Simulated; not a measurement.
# What r²SCAN and PBE0 cost for C8H6N

C8H6N (SMILES c1cc(-[c+]2cc2)ccn1) has 15 atoms, and is taken here with a charge of +1 and with spin multiplicity 3, which need not be its ground state. A run at the PBE0/def2-SVPD level (228 basis functions) needed 17 s, on 4 threads of an Arm Neoverse V1. Every run below took under a minute.

Neighbour distances: C–N 1.33 Å, C–C 1.35 to 1.42 Å, C–H 1.09 Å. Single point, run with an electronic-structure code. Settings: def2-SVPD (228 functions); unrestricted. PBE0 took 17 s on 4 threads of an Arm Neoverse V1. Result: energy −362.08353 hartree.

Another geometry was used too. Neighbour distances: C–N 1.32 Å, C–C 1.36 to 1.41 Å, C–H 1.07 to 1.08 Å. Single point, run with an electronic-structure code. Settings: def2-SVP (156 functions); unrestricted; no search from other starts. r²SCAN-D4 took 5.1 s on 4 threads of an Arm Neoverse V1. Result: energy −362.29023 hartree.

The PBE0/def2-SVPD run was launched with `dft run input.yaml --threads 4 --pin off --max-ram 7830MiB --events-out events.jsonl --progress --plain --runs-dir runs`.

Times are wall-clock times, each measured once on a host shared with other jobs, which makes it rough. The program was a development build of December 2026, and later builds may differ in speed. Unless noted, its times include a search for a lower state from other starts. Results belong to these settings; their convergence is not shown here.
